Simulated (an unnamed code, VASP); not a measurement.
MgSe: results and run times by method

The system is a slab of composition MgSe. A run at the HSE06 level (2 atoms, 6×6×1 k mesh) took 85 s in the unnamed code, on 4 threads of an Arm Neoverse N1.

Cell: 2 atoms, edges of 4.281, 4.281 and 24.600 Å, angles of 90°, 90° and 120°. Single points with forces and stress, computed with the unnamed code. Settings: no spin polarisation.

Method  Basis        k mesh   Gap (eV)  Wall time  Hardware                                            Notes
PBE     PAW, 420 eV  6×6×1    2.80      2.6 s      4 threads, Arm Neoverse N1
r²SCAN  PAW, 500 eV  12×12×1  3.50      15 s       2 threads, Arm Neoverse V2                          also bands on a path
HF      PAW, 420 eV  6×6×1    8.97      41 s       1 × NVIDIA H100 + 2 threads, AMD EPYC 7R13 (Zen 3)  also bands on a path
HSE06   PAW, 420 eV  6×6×1    3.81      85 s       4 threads, Arm Neoverse N1
PBE0    PAW, 420 eV  6×6×1    4.52      41 s       1 × NVIDIA H100 + 2 threads, AMD EPYC 7R13 (Zen 3)  also bands on a path

On like hardware and at like settings, HSE06 took about 32 times as long as PBE. No ratio to PBE is drawn for r²SCAN or PBE0, since the runs differ in hardware and settings. The gap is 1.01 eV wider with HSE06 than with PBE.

The cell is the same as above. Single points with forces and stress, computed with VASP 6.6.1. Settings: a 6×6×1 k mesh; no spin polarisation.

Method  Basis                 Gap (eV)  Hardware                      Notes
PBE     PAW (Mg, Se), 520 eV  2.80      1 MPI rank, Intel Xeon
r²SCAN  PAW (Mg, Se), 580 eV  3.49      1 MPI rank, Intel Xeon
HF      PAW (Mg, Se), 520 eV  8.95      1 MPI rank, AMD EPYC (Zen 5)
PBE0    PAW (Mg, Se), 520 eV  4.52      1 MPI rank, AMD EPYC (Zen 5)  also fields on a grid

From PBE to PBE0 the gap goes from 2.80 to 4.52 eV.

The starting cell is the same as above. Relaxation of the atoms and part of the cell, run with the unnamed code. Settings: plane waves to 420 eV with PAW; a 6×6×1 k mesh; no spin polarisation. HSE06 took 55 s on one NVIDIA H100 GPU and 2 threads of an AMD EPYC 7R13 (Zen 3). Result: gap 3.81 eV.

Another structure of this composition, at the start: 2 atoms, edges of 4.311, 4.311 and 24.600 Å, angles of 90°, 90° and 120°. Relaxations of the atoms and part of the cell, run with the unnamed code. Settings: a 6×6×1 k mesh; no spin polarisation. Each run used one NVIDIA H100 GPU and 2 threads of an AMD EPYC 7R13 (Zen 3).

Method  Basis        Gap (eV)  Wall time  Notes
LDA     PAW, 420 eV  2.73      18 s       also fields on a grid
r²SCAN  PAW, 500 eV  3.50      7.7 s

No cost ratio is given, since the runs differ in settings.

The HSE06 (single point) run was launched with:
    dft run input.yaml --threads 4 --pin off --max-ram 4608MiB --backend cpu --events-out ev --progress --plain --runs-dir out

Each time is the wall time of a single run on a host shared with other jobs, which makes it rough. Other jobs may have used the GPU too. The times of the unnamed code are those of a development build of December 2026. Gaps lie between the cell's highest filled and lowest empty level on the k mesh. Results belong to these settings; their convergence is not shown here.
